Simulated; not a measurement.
# CH6GeISi at 2 levels of theory: results, times and hardware

CH6GeISi has 10 atoms, and is taken here with a charge of +1 and with spin multiplicity 1. A run at the r²SCAN-D4/def2-SVP level (120 basis functions) needed 2.4 s, on 2 threads of an Intel Xeon at 2.7 GHz.

Neighbour distances: Ge–I 2.52 Å, Ge–Si 2.64 Å, Si–H 1.48 Å, C–H 1.09 Å. No bond of normal length joins CH4 and GeSiH2I, which come within 2.84 Å. Single points, run with an electronic-structure code. Hardware for each run: 2 threads of an Intel Xeon at 2.7 GHz.
- r²SCAN-D4 (def2-SVP, 120 functions; no search from other starts; core potential): 2.4 s; energy −2705.29517 hartree
- HF (STO-3G, 65 functions): 1.3 s; energy −9228.73761 hartree

No ratio is drawn from the two times, since the runs differ in settings.

The r²SCAN-D4/def2-SVP run was launched with `dft run input.yaml --threads 2 --pin off --max-ram 4350MiB --events-out events.jsonl --progress --plain --runs-dir runs`.

Each time is the wall time of a single run on a host shared with other jobs, which makes it rough. The times of the program are those of a development build of December 2026. Unless noted, its times include a search for a lower state from other starts. The results hold for the settings shown, and need not be converged.
